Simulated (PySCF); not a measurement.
How long does PBE0 take for C3H7BrGeSi?

C3H7BrGeSi (SMILES C[SiH](Br)C#[C][GeH3]) has 13 atoms, and is taken here as neutral and with spin multiplicity 1. An NMR calculation at the PBE0/pcSseg-1 level (192 basis functions) needed 46 s in PySCF, on 1 thread of an Arm Neoverse N1.

Neighbour distances include: Si–Br 2.24 Å, Ge–C 1.90 Å, Si–C 1.85 to 1.89 Å, C–C 1.21 Å. NMR calculations, computed with PySCF 2.14.0 (with in-house routines). Settings: density fitting.

Method  Basis                     Mean C shielding (ppm)  Mean H shielding (ppm)  HOMO–LUMO gap (eV)  Wall time  Hardware
BLYP    pcSseg-0 (104 functions)  110.5                   30.49                   5.11                14 s       1 thread, Intel Xeon 6975P-C (Granite Rapids)
PBE0    pcSseg-1 (192 functions)  107.2                   28.96                   7.21                46 s       1 thread, Arm Neoverse N1

No ratio is drawn from the two times, since the runs differ in hardware and settings.

Each time is the wall time of a single run on a shared host, where other jobs can slow it. Results belong to these settings; their convergence is not shown here.
